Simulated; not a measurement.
# AgCu2 at 3 levels of theory: results, times and hardware

AgCu2 has 3 atoms, and is taken here with a charge of +1 and with spin multiplicity 1. A run at the PBE0-D4/def2-TZVP level (130 basis functions) took 2.0 s, on 4 threads of an Arm Neoverse V2, building on an earlier run. Every run below took under ten seconds.

Neighbour distances: Ag–Cu 2.46 to 2.65 Å, Cu–Cu 2.27 Å. Single points, run with an electronic-structure code. Settings: def2-TZVP (130 functions); no search from other starts; core potential; started from an earlier run. Each one ran with 4 threads of an Arm Neoverse V2.

| Method | Energy (hartree) | HOMO–LUMO gap (eV) | Wall time |
| --- | --- | --- | --- |
| PBE-D4 | −3427.36862 | 2.25 | 1.4 s |
| r²SCAN-D4 | −3427.85395 | 2.58 | 2.7 s |
| PBE0-D4 | −3427.34307 | 4.58 | 2.0 s |

No ratio to PBE-D4 is drawn for r²SCAN-D4 or PBE0-D4, because of a start from an earlier run.

The PBE0-D4 run was launched with `dft run in.yaml --threads 4 --pin off --events-out ev --progress --plain --max-ram 3916MiB`.

Each time is the wall time of a single run on a host shared with other jobs, which makes it rough. The program was a development build of December 2026, and later builds may differ in speed. Results belong to these settings; their convergence is not shown here.
